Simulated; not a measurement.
# CH8OSi3 at 8 levels of theory: results, times and hardware

CH8OSi3 (SMILES O=C[SiH2][SiH2][SiH3]) has 13 atoms, and is taken here as neutral and with spin multiplicity 1. A run at the CCSD(T)/def2-TZVPP level (300 basis functions) finished in 5.5 min, on 4 threads of an Arm Neoverse V1.

Neighbour distances include: Si–Si 2.34 Å, Si–C 1.93 Å, C–O 1.21 Å, Si–H 1.48 to 1.49 Å. Single points, run with an electronic-structure code. Hardware for each run: 4 threads of an Arm Neoverse V1.

| Method | Basis | Energy (hartree) | Correlation energy (hartree) | HOMO–LUMO gap (eV) | Dipole (D) | Wall time | Notes |
| --- | --- | --- | --- | --- | --- | --- | --- |
| PBE-D4 | def2-TZVPP (300 functions) | −986.08067 | – | 2.85 | 1.61 | 3.9 s | also forces |
| r²SCAN-D4 | def2-TZVPP (300 functions) | −986.51789 | – | 3.30 | 1.72 | 8.0 s | also forces |
| PBE0-D4 | def2-TZVPP (300 functions) | −986.16949 | – | 5.42 | – | 5.5 s |  |
| ωB97M-V | def2-TZVPP (300 functions) | −986.53507 | – | 9.92 | 1.84 | 20 s | also forces |
| ωB97X-V | def2-TZVPP (300 functions) | −986.48641 | – | 10.14 | – | 13 s |  |
| B2PLYP | def2-TZVPP (300 functions) | −986.20414 | – | – | – | 9.0 s | 17 frozen orbitals |
| MP2 | def2-QZVPP (564 functions) | −985.08300 | −0.81781 | – | – | 56 s | 17 frozen orbitals |
| CCSD(T) | def2-TZVPP (300 functions) | −985.09799 | −0.86454 | – | – | 5.5 min | 17 frozen orbitals |

On like hardware and at like settings, r²SCAN-D4/def2-TZVPP took about 2.0 times as long as PBE-D4/def2-TZVPP, and ωB97M-V/def2-TZVPP about 5.1 times. No ratio to PBE-D4/def2-TZVPP is drawn for the other higher levels, since the runs differ in settings.

The CCSD(T)/def2-TZVPP run was launched with `dft run in.yaml --threads 4 --pin off --events-out ev --progress --plain --max-ram 10444MiB`.

Each time is the wall time of a single run on a host shared with other jobs, which makes it rough. The program was a development build of December 2026, and later builds may differ in speed. Unless noted, its times include a search for a lower state from other starts. Results belong to these settings; their convergence is not shown here.
